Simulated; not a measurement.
# The cost of calculations on C2H22Si8

C2H22Si8 (SMILES C[SiH2][SiH2][SiH2][SiH2][SiH2][SiH2][SiH2][SiH2]C) has 32 atoms, and is taken here as neutral and with spin multiplicity 1. A run at the RPA@PBE/def2-SVP level (282 basis functions) took 22 s, on 6 threads of an Intel Xeon at 2.5 GHz, building on an earlier run.

Neighbour distances: Si–Si 2.35 to 2.36 Å, Si–C 1.90 Å, Si–H 1.51 Å, C–H 1.11 Å. Single points, run with an electronic-structure code. Settings: no search from other starts. Hardware for each run: 6 threads of an Intel Xeon at 2.5 GHz.

| Method | Basis | Energy (hartree) | Correlation energy (hartree) | HOMO–LUMO gap (eV) | Dipole (D) | Wall time | Notes |
| --- | --- | --- | --- | --- | --- | --- | --- |
| PBE-D4 | def2-SVP (282 functions) | −2403.29925 | – | 5.17 | – | 9.0 s | started from an earlier run |
| r²SCAN-D4 | def2-TZVP (490 functions) | −2405.24877 | – | 5.36 | 1.45 | 55 s | started from an earlier run; also forces |
| HF | 6-31G (166 functions) | −2399.53269 | – | 12.32 | – | 5.5 s |  |
| B3LYP-D4 | 6-31G (166 functions) | −2405.26824 | – | 6.96 | – | 9.5 s |  |
| PBE0-D4 | def2-SVP (282 functions) | −2403.56928 | – | 6.92 | – | 17 s | started from an earlier run |
| MP2 | def2-SVP (282 functions) | −2400.32737 | −1.09943 | – | – | 24 s | 42 frozen orbitals; started from an earlier run |
| RPA@PBE | def2-SVP (282 functions) | −2401.24044 | −2.12108 | – | – | 22 s | 42 frozen orbitals; started from an earlier run |

With matching settings and hardware, B3LYP-D4/6-31G took about 1.7 times as long as HF/6-31G. No ratio to HF/6-31G is drawn for PBE0-D4/def2-SVP, MP2/def2-SVP or RPA@PBE/def2-SVP, since the runs differ in settings.

The RPA@PBE/def2-SVP run was launched with `dft run in.yaml --threads 6 --pin off --events-out ev --progress --plain --max-ram 7833MiB`.

Each time is the wall time of a single run on a shared host, where other jobs can slow it. The times of the program are those of a development build of December 2026. The results hold for the settings shown, and need not be converged.
